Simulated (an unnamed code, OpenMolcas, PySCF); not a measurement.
# S4: results and run times by method

S4 has 4 atoms, and is taken here with a charge of −2 and with spin multiplicity 3, which need not be its ground state. A run at the PBE0-D4/def2-TZVPD level (184 basis functions) finished in the unnamed code, on 4 threads of an Intel Xeon Platinum 8488C (Sapphire Rapids).

Neighbour distances: S–S 1.99 to 2.11 Å. Single points, computed with PySCF 2.14.0. Settings: STO-3G (36 functions); unrestricted. Each one ran with 1 thread of an Intel Xeon Platinum 8375C (Ice Lake).

| Method | Energy (hartree) | Correlation energy (hartree) | Wall time | Notes |
| --- | --- | --- | --- | --- |
| B3LYP | −1574.49746 | – | 7.5 s |  |
| M06-2X | −1574.54783 | – | 14 s |  |
| PBE0 | −1573.99665 | – | 7.2 s |  |
| B2PLYP | −1573.82729 | – | 10 s | 20 frozen orbitals |
| MP2 | −1572.07027 | −0.06191 | 0.85 s | 20 frozen orbitals |
| CISD | −1572.09256 | −0.08421 | 0.99 s | 20 frozen orbitals |
| CCSD(T) | −1572.09989 | −0.09154 | 1.5 s | 20 frozen orbitals |

On like hardware and at like settings, B2PLYP took about 1.4 times as long as B3LYP. No ratio to B3LYP is drawn for MP2, CISD or CCSD(T), because of a very short run. The highest filled level lies above zero in at least one run, where the extra charge is then held only by the finite basis. MP2 gives 68 % of the correlation energy of CCSD(T).

Another geometry was used too. Neighbour distances: S–S 2.07 Å. Single points, computed with the unnamed code. Settings: def2-TZVPD (184 functions); unrestricted; no search from other starts. Hardware for each run: 4 threads of an Intel Xeon Platinum 8488C (Sapphire Rapids).

| Method | Energy (hartree) | Notes |
| --- | --- | --- |
| PBE-D4 | −1592.12452 | started from an earlier run |
| r²SCAN-D4 | −1592.67165 | started from an earlier run |
| PBE0-D4 | −1592.22081 |  |

No ratio to PBE-D4 is drawn for r²SCAN-D4 or PBE0-D4, because of different settings or a start from an earlier run. The highest filled level lies above zero in at least one run, where the extra charge is then held only by the finite basis.

Neighbour distances: S–S 1.99 to 2.11 Å. Single points, computed with OpenMolcas 26.06. Settings: STO-3G (36 functions); unrestricted. Hardware for each run: 1 thread of an Arm Neoverse V1.

| Method | Energy (hartree) |
| --- | --- |
| PBE | −1573.77571 |
| HF | −1572.02761 |
| PBE0 | −1573.99715 |

The highest filled level lies above zero in at least one run, where the extra charge is then held only by the finite basis.

The PBE0-D4/def2-TZVPD run was launched with `dft run in.yaml --threads 4 --pin off --events-out ev --progress --plain --max-ram 3916MiB`.

Each time is the wall time of a single run on a shared host, where other jobs can slow it. The unnamed code was a development build of December 2026. Results belong to these settings; their convergence is not shown here.
